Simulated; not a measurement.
# The cost of calculations on CH6GaInO

CH6GaInO has 10 atoms, and is taken here with a charge of −1 and with spin multiplicity 2. A run at the r²SCAN50/def2-mTZVP level (133 basis functions) needed 14 s, on 2 threads of an AMD EPYC 7R13 (Zen 3). Every run below took under a minute.

Neighbour distances include: In–Ga 2.49 Å, In–O 2.01 Å, In–C 1.96 Å, Ga–H 1.60 Å. No bond of normal length joins CH5GaInO and H, which come within 1.93 Å. The geometry need not be a minimum. Single point with forces, computed with an electronic-structure code. Settings: def2-mTZVP (133 functions); restricted open-shell; core potential. r²SCAN50 took 14 s on 2 threads of an AMD EPYC 7R13 (Zen 3). Result: energy −2231.78098 hartree.

Another geometry was used too. Neighbour distances include: In–Ga 2.75 Å, In–O 1.77 Å, In–C 2.02 Å, Ga–H 1.75 to 1.77 Å. The geometry need not be a minimum. Single point, computed with an electronic-structure code. Settings: def2-TZVPD (241 functions); unrestricted; no search from other starts; core potential. r²SCAN-D3(BJ) took 10 s on 2 threads of an AMD EPYC 7R13 (Zen 3). Result: energy −2231.94780 hartree.

The r²SCAN50/def2-mTZVP run was launched with `dft run in.yaml --threads 2 --pin off --events-out ev --progress --plain --max-ram 31744MiB --backend cpu`.

Each time is the wall time of a single run on a shared host, where other jobs can slow it. The program was a development build of December 2026, and later builds may differ in speed. Unless noted, its times include a search for a lower state from other starts. The results hold for the settings shown, and need not be converged.
